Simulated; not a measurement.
# Timings for GeSi72N95: PBEsol and HSE06

The system is a supercell of composition GeSi72N95. A run at the HSE06 level (168 atoms, 1×1×1 shifted k mesh) took 2.3 min, on one NVIDIA GB200 GPU and 8 threads of an Arm Neoverse V2.

Cell: 168 atoms, edges of 15.249, 15.249 and 8.731 Å, angles of 90°, 90° and 120°, 10.47 Å³ per atom. Single point with forces, populations and analysis of states, run with an electronic-structure code. Settings: plane waves to 420 eV with PAW; a 1×1×1 shifted k mesh; spin-polarised; symmetry off. HSE06 took 2.3 min on one NVIDIA GB200 GPU and 8 threads of an Arm Neoverse V2. Result: gap 1.93 eV, largest force 0.294 eV/Å, net moment 1.00 μB.

Starting cell: 168 atoms, edges of 15.249, 15.249 and 8.731 Å, angles of 90°, 90° and 120°, 10.47 Å³ per atom. Its atoms' positions may differ from those above. Relaxation of the atoms, run with an electronic-structure code. Further output: populations. Settings: plane waves to 420 eV with PAW; a 1×1×1 shifted k mesh; spin-polarised; symmetry off. PBEsol took 29 s on one NVIDIA GB200 GPU and 8 threads of an Arm Neoverse V2. Result: gap 0.75 eV, net moment 1.00 μB.

The HSE06 run was launched with `dft run in.yaml --threads 8 --pin off --max-ram 118750MiB --runs-dir r --events-out ev --progress --plain --backend cuda --devices 0, --max-vram 170GiB`.

Times are wall-clock times, each measured once on a host shared with other jobs, which makes it rough. Other jobs may have used the GPU too. The program was a development build of December 2026, and later builds may differ in speed. With spin, its times can include a search for a lower state. Gaps lie between the cell's highest filled and lowest empty level on the k mesh. The 1×1×1 mesh is coarse, and a denser one would cost more. The results hold for the settings shown, and need not be converged.
